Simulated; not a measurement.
# What PBEsol and HSE06 cost for BeZn47O48

The system is a periodic cell of composition BeZn47O48. A run at the HSE06 level (96 atoms, 1×1×1 k mesh) finished in 31 s, on one NVIDIA GB200 GPU and 8 threads of an Arm Neoverse V2. Every run below took under a minute.

Cell: 96 atoms, space group Pm, edges of 9.652, 11.147 and 10.393 Å, angles of 90°, 11.65 Å³ per atom. Single point with forces, populations and analysis of states, run with an electronic-structure code. Settings: plane waves to 420 eV with PAW; a 1×1×1 k mesh; no spin polarisation. HSE06 took 31 s on one NVIDIA GB200 GPU and 8 threads of an Arm Neoverse V2. Result: gap 2.62 eV, largest force 0.060 eV/Å.

Starting cell: 96 atoms, space group P1, edges of 9.641, 11.133 and 10.379 Å, angles of 90°, 11.60 Å³ per atom. Relaxation of the atoms and part of the cell, computed with an electronic-structure code. Further output: populations. Settings: plane waves to 420 eV with PAW; a 1×1×1 shifted k mesh; no spin polarisation; symmetry off. PBEsol took 6.8 s on one NVIDIA GB200 GPU and 8 threads of an Arm Neoverse V2. Result: relaxed volume 11.65 Å³/atom, gap 1.80 eV.

The HSE06 run was launched with `dft run in.yaml --threads 8 --pin off --max-ram 118750MiB --runs-dir r --events-out ev --progress --plain --backend cuda --devices 0, --max-vram 170GiB`.

Each time is the wall time of a single run on a shared host, where other jobs can slow it. Other jobs may have used the GPU too. The program was a development build of December 2026, and later builds may differ in speed. Gaps are read on the k mesh, which can miss the band edges. Results belong to these settings; their convergence is not shown here.
